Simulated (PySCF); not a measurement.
Timings for C5H4FN: KT3, PBE0 and more

C5H4FN (SMILES Fc1ccncc1) has 11 atoms, and is taken here as neutral and with spin multiplicity 1. An NMR calculation at the PBE0/pcSseg-2 level (308 basis functions) finished in 29 s in PySCF, on 1 thread of an Intel Xeon 6975P-C (Granite Rapids).

Neighbour distances: C–F 1.33 Å, C–N 1.33 Å, C–C 1.38 to 1.39 Å, C–H 1.08 to 1.09 Å. NMR calculations, run with PySCF 2.14.0 (with in-house routines). Settings: pcSseg-2 (308 functions); density fitting. Hardware for each run: 1 thread of an Intel Xeon 6975P-C (Granite Rapids).

Method   Mean C shielding (ppm)  Mean H shielding (ppm)  HOMO–LUMO gap (eV)  Wall time  Notes
KT3      45.3                    23.85                   4.72                38 s
B97-2    38.8                    23.64                   6.63                26 s
PBE0     36.5                    23.46                   6.94                29 s       also field gradients
ωB97X-D  35.1                    23.56                   10.63               34 s

With matching settings and hardware, ωB97X-D took about 0.89 times as long as KT3. A ratio under one can come from fewer iterations or a quieter host. No ratio to KT3 is drawn for PBE0, since the runs differ in settings.

Times are wall-clock times, each measured once on a shared host, where other jobs can slow it. Results belong to these settings; their convergence is not shown here.
